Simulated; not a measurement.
# The cost of calculations on C4H4BClSe

C4H4BClSe (SMILES Bc1cc(Cl)c[se]1) has 11 atoms, and is taken here as neutral and with spin multiplicity 1. A run at the CCSD(T)/def2-SVP level (140 basis functions) finished in 1.7 min, on 2 threads of an AMD EPYC (Zen 3). Every run below took under five minutes.

Neighbour distances include: C–Se 1.85 to 1.90 Å, C–Cl 1.74 Å, C–C 1.38 to 1.42 Å, B–C 1.52 Å. Single points, run with an electronic-structure code. Hardware for each run: 2 threads of an AMD EPYC (Zen 3).

| Method | Basis | Energy (hartree) | Correlation energy (hartree) | Wall time | Notes |
| --- | --- | --- | --- | --- | --- |
| MP2 | def2-TZVPP (301 functions) | −3039.05868 | −1.19408 | 35 s | 19 frozen orbitals |
| CCSD(T) | def2-SVP (140 functions) | −3038.26242 | −1.05289 | 1.7 min | 19 frozen orbitals |

No ratio is drawn from the two times, since the runs differ in settings.

Another geometry was used too. Neighbour distances include: C–Se 1.84 to 1.89 Å, C–Cl 1.72 Å, C–C 1.37 to 1.41 Å, B–C 1.52 Å. Single point, computed with an electronic-structure code. Settings: def2-SVP (140 functions); no search from other starts. r²SCAN-D4 took 6.6 s on 2 threads of an AMD EPYC (Zen 3). Result: energy −3040.69493 hartree, HOMO–LUMO gap 3.29 eV.

The CCSD(T)/def2-SVP run was launched with `dft run input.yaml --threads 2 --pin off --max-ram 5220MiB --events-out events.jsonl --progress --plain --runs-dir runs`.

Times are wall-clock times, each measured once on a host shared with other jobs, which makes it rough. The program was a development build of December 2026, and later builds may differ in speed. Unless noted, its times include a search for a lower state from other starts. The results hold for the settings shown, and need not be converged.
